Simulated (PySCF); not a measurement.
# What revPBE and B3LYP cost for TmF2

TmF2 has 3 atoms, and is taken here with a charge of +1 and with spin multiplicity 1. A run at the B3LYP level (61 basis functions) needed 1.3 s in PySCF, on 2 threads of an Arm Neoverse V2, building on an earlier run. Every run below took under ten seconds.

Neighbour distances: Tm–F 1.90 Å. Single points with forces, computed with PySCF 2.14.0. Settings: Tm lcecp-1-SVP with ECP58, F def2-SVP (61 functions); density fitting; 12 f electrons in the core, outside the multiplicity; started from an earlier run. Each run used 2 threads of an Arm Neoverse V2.

| Method | Energy (hartree) | HOMO–LUMO gap (eV) | Wall time |
| --- | --- | --- | --- |
| revPBE | −238.21913 | 5.18 | 1.6 s |
| B3LYP | −238.26188 | 7.10 | 1.3 s |

No cost ratio is given, because of a start from an earlier run.

The B3LYP run was launched with `OMP_NUM_THREADS=2 python run.py`.

Times are wall-clock times, each measured once on a shared host, where other jobs can slow it. Results belong to these settings; their convergence is not shown here.
